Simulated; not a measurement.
Cd4SnO2 at 2 levels of theory: results, times and hardware

The system is a crystal of composition Cd4SnO2. A run at the r²SCAN level (14 atoms, 6×6×6 k mesh) needed 38 s, on 1 thread of an Intel Xeon 6975P-C (Granite Rapids). Every run below took under a minute.

Cell: 14 atoms, space group Fd-3m, edges of 7.543 Å, angles of 60°, 21.68 Å³ per atom. Single points with forces and stress, computed with an electronic-structure code. Settings: no spin polarisation. Each run used 1 thread of an Intel Xeon 6975P-C (Granite Rapids).

Method  Basis        k mesh  Gap (eV)  Pressure (GPa)  Largest force (eV/Å)  Wall time
PBE     PAW, 420 eV  4×4×4   none      0.0             0.007                 9.4 s
r²SCAN  PAW, 500 eV  6×6×6   none      −2.7            0.053                 38 s

No ratio is drawn from the two times, since the runs differ in settings.

The r²SCAN run was launched with:
    dft run input.yaml --threads 1 --pin off --max-ram 2560MiB --backend cpu --events-out ev --progress --plain --runs-dir out

Each time is the wall time of a single run on a shared host, where other jobs can slow it. The times of the program are those of a development build of December 2026. The results hold for the settings shown, and need not be converged.
